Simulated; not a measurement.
# What PBE and r²SCAN cost for WGa2O6

The system is a crystal of composition WGa2O6. A run at the r²SCAN level (18 atoms, 5×5×3 k mesh) finished in 41 s, on 1 thread of an Arm Neoverse V2.

Cell: 18 atoms, space group P4_2/mnm, edges of 4.653, 4.653 and 9.038 Å, angles of 90°, 10.87 Å³ per atom. Single points with forces, stress, populations and field gradients, run with an electronic-structure code. Settings: a 5×5×3 k mesh; no spin polarisation. Hardware for each run: 1 thread of an Arm Neoverse V2.
- PBE (plane waves to 420 eV with PAW; also fields on a grid): 23 s; gap 1.11 eV, pressure −4.0 GPa, largest force 0.602 eV/Å
- r²SCAN (plane waves to 500 eV with PAW): 41 s; gap 1.51 eV, pressure −12.1 GPa, largest force 0.728 eV/Å

No cost ratio is given, since the runs differ in settings. The forces show that the atoms are well away from equilibrium.

The r²SCAN run was launched with `dft run input.yaml --threads 1 --pin off --max-ram 2560MiB --backend cpu --events-out ev --progress --plain --runs-dir out`.

Times are wall-clock times, each measured once on a shared host, where other jobs can slow it. The times of the program are those of a development build of December 2026. Gaps are read on the k mesh, which can miss the band edges. Results belong to these settings; their convergence is not shown here.
